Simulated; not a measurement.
# What PBE0 and CCSD(T) cost for CH3F2GeK

CH3F2GeK has 8 atoms, and is taken here as neutral and with spin multiplicity 1. A run at the CCSD(T)/def2-SVP level (113 basis functions) took 15 s, on 2 threads of an Arm Neoverse V2. Every run below took under a minute.

Neighbour distances include: K–Ge 3.35 Å, Ge–F 1.91 Å, Ge–C 2.04 Å, K–F 2.41 Å. Single points, computed with an electronic-structure code. Each one ran with 2 threads of an Arm Neoverse V2.
- PBE0 (def2-TZVPD, 234 functions; also forces): 9.6 s; energy −2916.10672 hartree, HOMO–LUMO gap 4.15 eV, dipole 8.12 D
- MP2 (def2-TZVPP, 216 functions; 17 frozen orbitals): 4.8 s; energy −2914.35659 hartree, correlation energy −1.09895 hartree
- CCSD(T) (def2-SVP, 113 functions; 17 frozen orbitals): 15 s; energy −2913.45566 hartree, correlation energy −0.83279 hartree

No ratio to PBE0/def2-TZVPD is drawn for MP2/def2-TZVPP or CCSD(T)/def2-SVP, since the runs differ in settings.

The CCSD(T)/def2-SVP run was launched with `dft run input.yaml --threads 2 --pin off --max-ram 4350MiB --events-out events.jsonl --progress --plain --runs-dir runs`.

Each time is the wall time of a single run on a host shared with other jobs, which makes it rough. The times of the program are those of a development build of December 2026. Unless noted, its times include a search for a lower state from other starts. Results belong to these settings; their convergence is not shown here.
